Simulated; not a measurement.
# Timings for Hg2CdTe3: PBE, HSE06 and more

The system is a crystal of composition Hg2CdTe3. A run at the HSE06 level (6 atoms, 6×6×2 k mesh) finished in 9.5 min, on 4 threads of an Intel Xeon Gold 6455B (Sapphire Rapids). Every run below took under ten minutes.

Cell: 6 atoms, space group C2, edges of 4.656, 4.656 and 10.533 Å, angles of 93.8°, 93.8° and 63.7°, 34.01 Å³ per atom. Single points, run with an electronic-structure code. Settings: no spin polarisation. Each run used 4 threads of an Intel Xeon Gold 6455B (Sapphire Rapids).
- PBE (plane waves to 420 eV with PAW; 4×4×2 mesh; also forces and stress): 1.7 s; gap 0.77 eV, pressure 0.1 GPa, largest force 0.010 eV/Å
- r²SCAN (plane waves to 500 eV with PAW; 8×8×4 mesh; started from an earlier run; also analysis of states): 24 s; gap 1.04 eV
- HSE06 (plane waves to 420 eV with PAW; 6×6×2 mesh; also forces, stress, bands on a path, DOS, populations and fields on a grid): 9.5 min; gap 1.35 eV, pressure −1.2 GPa, largest force 0.318 eV/Å

No ratio to PBE is drawn for r²SCAN or HSE06, since the runs differ in settings.

The HSE06 run was launched with `dft run input.yaml --threads 4 --pin off --max-ram 8192MiB --backend cpu --events-out ev --progress --plain --runs-dir out`.

Times are wall-clock times, each measured once on a host shared with other jobs, which makes it rough. The program was a development build of December 2026, and later builds may differ in speed. Gaps are read on the k mesh, which can miss the band edges. Results belong to these settings; their convergence is not shown here.
